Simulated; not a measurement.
# GaNH2Br2: results and run times by method

GaNH2Br2 (SMILES [NH2][Ga]([Br])[Br]) has 6 atoms, and is taken here as neutral and with spin multiplicity 3, which need not be its ground state. A run at the CCSD(T)/def2-SVP level (120 basis functions) took 77 s, on 2 threads of an AMD EPYC 7B13 (Zen 3).

Neighbour distances: Ga–Br 2.34 to 2.44 Å, Ga–N 2.02 Å, N–H 1.02 Å. Single points, run with an electronic-structure code. Settings: unrestricted. Each run used 2 threads of an AMD EPYC 7B13 (Zen 3).
- MP2 (def2-TZVPP, 203 functions; 28 frozen orbitals): 15 s; energy −7124.73240 hartree, correlation energy −0.93552 hartree
- CCSD(T) (def2-SVP, 120 functions; 28 frozen orbitals): 77 s; energy −7123.67975 hartree, correlation energy −0.83212 hartree

No ratio is drawn from the two times, since the runs differ in settings.

Another geometry was used too. Neighbour distances: Ga–Br 2.27 Å, Ga–N 1.79 Å, N–H 1.01 Å. Single point, computed with an electronic-structure code. Settings: def2-TZVPD (223 functions); unrestricted. PBE0 took 56 s on 2 threads of an AMD EPYC 7B13 (Zen 3). Result: energy −7128.19772 hartree.

The CCSD(T)/def2-SVP run was launched with `dft run input.yaml --threads 2 --pin off --max-ram 5220MiB --events-out events.jsonl --progress --plain --runs-dir runs`.

Each time is the wall time of a single run on a host shared with other jobs, which makes it rough. The program was a development build of December 2026, and later builds may differ in speed. Unless noted, its times include a search for a lower state from other starts. The results hold for the settings shown, and need not be converged.
